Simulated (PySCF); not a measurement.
# How long does PBE0 take for C8H12B2?

C8H12B2 (SMILES BCB(C)C1=CC2C3C1C23) has 22 atoms, and is taken here as neutral and with spin multiplicity 1. An NMR calculation at the PBE0/pcSseg-1 level (230 basis functions) took 39 s in PySCF, on 1 thread of an AMD EPYC 7B13 (Zen 3). Every run below took under a minute.

Neighbour distances: C–C 1.35 to 1.52 Å, B–C 1.54 to 1.59 Å, C–H 1.07 to 1.09 Å, B–H 1.17 Å. NMR calculation, computed with PySCF 2.14.0 (with in-house routines). Settings: pcSseg-1 (230 functions); density fitting. PBE0 took 39 s on 1 thread of an AMD EPYC 7B13 (Zen 3). Result: mean C shielding 111.7 ppm, mean H shielding 27.92 ppm, HOMO–LUMO gap 4.93 eV.

Another geometry was used too. Neighbour distances: C–C 1.35 to 1.52 Å, B–C 1.53 to 1.59 Å, C–H 1.07 to 1.09 Å, B–H 1.19 Å. NMR calculation, run with PySCF 2.14.0 (with in-house routines). Settings: pcSseg-1 (230 functions); density fitting; continuum solvent, acetonitrile. PBE took 42 s on 1 thread of an AMD EPYC 7B13 (Zen 3). Result: mean C shielding 105.0 ppm, mean H shielding 27.53 ppm, HOMO–LUMO gap 2.88 eV.

Each time is the wall time of a single run on a shared host, where other jobs can slow it. Results belong to these settings; their convergence is not shown here.
